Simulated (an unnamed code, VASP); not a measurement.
# The cost of calculations on AgCu2F3

The system is a crystal of composition AgCu2F3. A relaxation of cell and atoms at the r²SCAN+rVV10 level (6 atoms, 8×8×6 k mesh) took 8.5 min in the unnamed code, on 2 threads of an AMD EPYC 7R13 (Zen 3).

Starting cell: 6 atoms, space group Cm, edges of 5.578, 5.578 and 5.818 Å, angles of 120°, 120° and 29.5°, 12.71 Å³ per atom. Relaxation of cell and atoms, run with the unnamed code. Settings: plane waves to 500 eV with PAW; an 8×8×6 k mesh; no spin polarisation. r²SCAN+rVV10 took 8.5 min on 2 threads of an AMD EPYC 7R13 (Zen 3). Result: relaxed volume 12.05 Å³/atom, no gap.

The cell is the same as at the start above. Single point with forces and stress, computed with VASP 6.6.1. Settings: plane waves to 520 eV with PAW (Ag, Cu, F); a 6×6×4 k mesh; no spin polarisation; PBEsol. Result: no gap, pressure 0.0 GPa, largest force 0.085 eV/Å.

The r²SCAN+rVV10 run was launched with `dft run input.yaml --threads 2 --pin off --max-ram 29491MiB --backend cpu --events-out ev --progress --plain --runs-dir out`.

Each time is the wall time of a single run on a host shared with other jobs, which makes it rough. The unnamed code was a development build of December 2026, and later builds may differ in speed. Results belong to these settings; their convergence is not shown here.
